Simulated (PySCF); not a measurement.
How long does PBE38 take for C2H3FN?

C2H3FN (SMILES [N]=CCF) has 7 atoms, and is taken here as neutral and with spin multiplicity 2. A run at the PBE38-D3(0)/BFD-VTZ level (155 basis functions) took 50 s in PySCF, on 1 thread of an Arm Neoverse V1.

Neighbour distances: C–F 1.36 Å, C–N 1.21 Å, C–C 1.54 Å, C–H 1.09 to 1.10 Å. Single point, computed with PySCF 2.14.0. Settings: BFD-VTZ (155 functions); restricted open-shell; core potential. PBE38-D3(0) took 50 s on 1 thread of an Arm Neoverse V1. Result: energy −47.34137 hartree, dipole 3.11 D.

Another geometry was used too. Neighbour distances: C–F 1.36 Å, C–N 1.22 Å, C–C 1.52 Å, C–H 1.10 Å. Single point, run with PySCF 2.14.0 (with in-house routines). Settings: def2-TZVP (142 functions); unrestricted; density fitting. ωB97X-D3(BJ) took 17 s on 1 thread of an Intel Xeon at 2.5 GHz. Result: energy −232.67850 hartree, dipole 3.67 D.

The PBE38-D3(0)/BFD-VTZ run was launched with:
    OMP_NUM_THREADS=1 python job.py

Times are wall-clock times, each measured once on a shared host, where other jobs can slow it. Results belong to these settings; their convergence is not shown here.
